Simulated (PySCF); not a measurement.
# CH3FO2S at 4 levels of theory: results, times and hardware

CH3FO2S (SMILES CS(=O)(=O)F) has 8 atoms, and is taken here as neutral and with spin multiplicity 1. An NMR calculation at the B97-2/pcSseg-2 level (229 basis functions) finished in 17 s in PySCF, on 1 thread of an Intel Xeon Platinum 8488C (Sapphire Rapids). Every run below took under a minute.

Neighbour distances: S–F 1.61 Å, S–O 1.44 Å, C–S 1.77 Å, C–H 1.10 Å. NMR calculations, computed with PySCF 2.14.0 (with in-house routines). Settings: pcSseg-2 (229 functions); density fitting.
- KT3: 22 s on 1 thread of an Arm Neoverse V2; mean C shielding 141.9 ppm, mean H shielding 28.53 ppm, HOMO–LUMO gap 7.11 eV
- B97-2: 17 s on 1 thread of an Intel Xeon Platinum 8488C (Sapphire Rapids); mean C shielding 143.2 ppm, mean H shielding 28.55 ppm, HOMO–LUMO gap 9.45 eV
- CAM-B3LYP: 22 s on 1 thread of an Intel Xeon Platinum 8488C (Sapphire Rapids); mean C shielding 140.5 ppm, mean H shielding 28.48 ppm, HOMO–LUMO gap 11.93 eV
- ωB97X-D: 22 s on 1 thread of an Intel Xeon Platinum 8488C (Sapphire Rapids); mean C shielding 142.7 ppm, mean H shielding 28.55 ppm, HOMO–LUMO gap 13.42 eV

No ratio to KT3 is drawn for B97-2, CAM-B3LYP or ωB97X-D, since the runs differ in hardware.

Times are wall-clock times, each measured once on a shared host, where other jobs can slow it. Results belong to these settings; their convergence is not shown here.
